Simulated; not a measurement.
# Timings for PbCl2: PBE and r²SCAN

The system is a periodic cell of composition PbCl2. A relaxation of the atoms at the r²SCAN level (24 atoms, 3×7×2 k mesh) needed 10 min, on 4 threads of an Arm Neoverse N1.

Starting cell: 24 atoms, space group P2_1/c, edges of 10.069, 4.244 and 15.626 Å, angles of 90°, 90.2° and 90°, 27.82 Å³ per atom. Relaxations of the atoms, run with an electronic-structure code. Further output: populations and field gradients. Settings: a 3×7×2 k mesh; no spin polarisation. Each run used 4 threads of an Arm Neoverse N1.

| Method | Basis | Gap (eV) | Wall time | Notes |
| --- | --- | --- | --- | --- |
| PBE | PAW, 420 eV | 3.08 | 3.0 min |  |
| r²SCAN | PAW, 500 eV | 3.51 | 10 min | also fields on a grid |

No ratio is drawn from the two times, since the runs differ in settings.

The r²SCAN run was launched with `dft run input.yaml --threads 4 --pin off --max-ram 8192MiB --backend cpu --events-out ev --progress --plain --runs-dir out`.

Each time is the wall time of a single run on a host shared with other jobs, which makes it rough. The program was a development build of December 2026, and later builds may differ in speed. Gaps are read on the k mesh, which can miss the band edges. The results hold for the settings shown, and need not be converged.
